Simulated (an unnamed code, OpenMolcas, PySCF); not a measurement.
# Timings for C2H6Cl2Si: PBE, CCSD(T) and more

C2H6Cl2Si (SMILES C[Si](C)(Cl)Cl) has 11 atoms, and is taken here as neutral and with spin multiplicity 1. A run at the CCSD(T)/def2-SVP level (112 basis functions) needed 66 s in the unnamed code, on 1 thread of an Arm Neoverse V1.

Neighbour distances: Si–Cl 2.06 Å, Si–C 1.85 Å, C–H 1.09 Å. Single points, run with the unnamed code. Settings: def2-SVP (112 functions). Hardware for each run: 1 thread of an Arm Neoverse V1.

| Method | Energy (hartree) | Correlation energy (hartree) | HOMO–LUMO gap (eV) | Wall time | Notes |
| --- | --- | --- | --- | --- | --- |
| BLYP | −1289.32685 | – | 7.58 | 13 s |  |
| PBE | −1288.76204 | – | 7.56 | 13 s |  |
| r²SCAN | −1289.28128 | – | 8.29 | 26 s |  |
| HF | −1286.86234 | – | 16.09 | 6.0 s |  |
| B3LYP | −1289.45678 | – | 9.42 | 17 s |  |
| PBE0 | −1288.89226 | – | 9.95 | 17 s |  |
| ωB97M-V | −1289.30101 | – | 13.82 | 2.2 min |  |
| B2PLYP | −1288.88769 | – | – | 24 s | 17 frozen orbitals |
| MP2 | −1287.51123 | −0.64889 | – | 9.3 s | 17 frozen orbitals |
| RPA@PBE | −1287.90531 | −1.08087 | – | 22 s | 17 frozen orbitals |
| CCSD(T) | −1287.59040 | −0.72806 | – | 66 s | 17 frozen orbitals |

At the same numerical settings on the same kind of machine, B2PLYP took about 1.9 times as long as PBE, MP2 about 0.72 times and RPA@PBE about 1.7 times. A ratio under one can come from fewer iterations or a quieter host. No ratio to PBE is drawn for CCSD(T), since the runs differ in settings. MP2 gives 89 % of the correlation energy of CCSD(T).

The geometry is the same as above. Single points, computed with OpenMolcas 26.06. Settings: def2-SVP (112 functions). Each one ran with 1 thread of an Arm Neoverse V1.

| Method | Energy (hartree) | Correlation energy (hartree) | HOMO–LUMO gap (eV) | Dipole (D) | Notes |
| --- | --- | --- | --- | --- | --- |
| PBE | −1288.76204 | – | 7.56 | 2.29 | also forces |
| r²SCAN | −1289.28125 | – | 8.28 | 2.43 | also forces |
| HF | −1286.86234 | – | 16.09 | 2.54 | also forces |
| PBE0 | −1288.89226 | – | 9.95 | 2.42 | also forces |
| B2PLYP | −1288.88769 | – | – | – | 17 frozen orbitals |
| MP2 | −1287.51123 | −0.64889 | – | – | 17 frozen orbitals |
| CCSD(T) | −1287.59040 | −0.72806 | – | – | 17 frozen orbitals; Cholesky decomposition |

The geometry is the same as above. Single points, computed with PySCF 2.14.0. Each run used 1 thread of an Intel Xeon Platinum 8259CL (Cascade Lake).

| Method | Basis | Energy (hartree) | HOMO–LUMO gap (eV) | Dipole (D) | Notes |
| --- | --- | --- | --- | --- | --- |
| BLYP | 6-31G** (112 functions) | −1289.71577 | 7.34 | 2.72 | also forces |
| HF | def2-SVP (112 functions) | −1286.86234 | 16.09 | 2.54 | also forces |
| PBE0 | def2-SVP (112 functions) | −1288.89226 | 9.95 | 2.42 | also forces |
| B2PLYP | 6-311+G** (170 functions) | −1289.38570 | – | – | 17 frozen orbitals |

Neighbour distances at the start: Si–Cl 2.09 Å, Si–C 1.87 Å, C–H 1.11 Å. Geometry optimisations, computed with the unnamed code.

| Method | Basis | Energy (hartree) | Dipole (D) | Wall time | Hardware |
| --- | --- | --- | --- | --- | --- |
| PBE-D4 | def2-SVP (112 functions) | −1288.77523 | 2.39 | 7.4 s | 4 threads, Intel Xeon at 2.7 GHz |
| r²SCAN-D4 | def2-TZVPP (272 functions) | −1289.79637 | 2.38 | 32 s | 4 threads, Arm Neoverse V2 |
| B3LYP-D4 | def2-TZVPP (272 functions) | −1289.99855 | 2.39 | 34 s | 4 threads, Arm Neoverse V2 |

No ratio to PBE-D4/def2-SVP is drawn for r²SCAN-D4/def2-TZVPP or B3LYP-D4/def2-TZVPP, since the runs differ in hardware and settings.

The CCSD(T)/def2-SVP (unnamed code) run was launched with `dft run molecule.yaml --threads 1 --pin off --max-ram 3480MiB --events-out events.jsonl --progress --plain --runs-dir runs`.

Times are wall-clock times, each measured once on a host shared with other jobs, which makes it rough. The unnamed code was a development build of December 2026, and later builds may differ in speed. Unless noted, its times include a search for a lower state from other starts. Results belong to these settings; their convergence is not shown here.
